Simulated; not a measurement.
# The cost of calculations on Pd2S

Pd2S has 3 atoms, and is taken here with a charge of +1 and with spin multiplicity 2. A run at the CCSD(T)/def2-TZVP level (117 basis functions) took 55 s, on 4 threads of an Arm Neoverse V1, building on an earlier run. Every run below took under a minute.

Neighbour distances: Pd–Pd 2.69 Å, Pd–S 2.13 to 2.14 Å. Single points, computed with an electronic-structure code. Settings: def2-TZVP (117 functions); unrestricted; core potential; started from an earlier run. Each run used 4 threads of an Arm Neoverse V1.

| Method | Energy (hartree) | Correlation energy (hartree) | Wall time | Notes |
| --- | --- | --- | --- | --- |
| BLYP-D4 | −653.73681 | – | 7.0 s | no search from other starts |
| PBE-D4 | −653.65543 | – | 5.5 s | no search from other starts |
| r²SCAN-D4 | −653.83170 | – | 13 s | no search from other starts |
| PBE0-D4 | −653.60007 | – | 31 s |  |
| r²SCAN0-D4 | −653.71273 | – | 16 s | no search from other starts |
| ωB97X-V | −653.60884 | – | 27 s | no search from other starts |
| B2PLYP | −653.33040 | – | 19 s | 5 frozen orbitals; no search from other starts; also forces |
| RPA@PBE | −652.86067 | −1.59677 | 5.5 s | 5 frozen orbitals; no search from other starts |
| CCSD(T) | −652.49261 | −1.08994 | 55 s | 5 frozen orbitals; no search from other starts |

No ratio to PBE-D4 is drawn for the higher levels, because of different settings or a start from an earlier run. ⟨S²⟩ of the unrestricted determinant reaches 1.74, against 0.75 for a pure spin state. The T1 diagnostic reaches 0.086, so coupled cluster is less dependable here than usual.

The CCSD(T) run was launched with `dft run in.yaml --threads 4 --pin off --events-out ev --progress --plain --max-ram 3916MiB`.

Each time is the wall time of a single run on a shared host, where other jobs can slow it. The program was a development build of December 2026, and later builds may differ in speed. Unless noted, its times include a search for a lower state from other starts. The results hold for the settings shown, and need not be converged.
